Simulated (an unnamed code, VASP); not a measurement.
Timings for InGa3N4: PBEsol, HSE06 and more

The system is an interface cell of composition InGa3N4. A run at the HSE06 level (8 atoms, 4×4×1 k mesh) finished in 21 min in VASP, with 1 MPI rank on an Intel Xeon.

Cell: 8 atoms, edges of 3.183, 3.183 and 10.853 Å, angles of 90°, 90° and 120°. Single points with forces and stress, run with VASP 6.6.1. Settings: no spin polarisation. Hardware for each run: 1 MPI rank on an Intel Xeon.

Method  Basis                        k mesh  Gap (eV)  Largest force (eV/Å)  Wall time  Notes
PBEsol  PAW (Ga_d, In_d, N), 520 eV  6×6×2   0.58      0.028                 49 s       also fields on a grid
r²SCAN  PAW (Ga_d, In_d, N), 580 eV  4×4×1   0.96      0.068                 2.7 min    also fields on a grid
HSE06   PAW (Ga_d, In_d, N), 520 eV  4×4×1   1.80      0.200                 21 min

No ratio to PBEsol is drawn for r²SCAN or HSE06, since the runs differ in settings. The times of r²SCAN and HSE06 include a first step with PBE, which took 27 s and 19 s.

Another structure of this composition: 8 atoms, edges of 3.537, 3.537 and 10.197 Å, angles of 90°, 90° and 120°. Single point with forces, populations and analysis of states, computed with the unnamed code. Settings: plane waves to 420 eV with PAW; a 4×4×1 k mesh; no spin polarisation; HSE06. Result: gap 1.49 eV, largest force 0.111 eV/Å.

Each step of the HSE06 (VASP) run was launched with:
    mpirun -np 1 vasp_std > vasp.out

Times are wall-clock times, each measured once on a host shared with other jobs, which makes it rough. The unnamed code was a development build of December 2026. Gaps lie between the cell's highest filled and lowest empty level on the k mesh. Results belong to these settings; their convergence is not shown here.
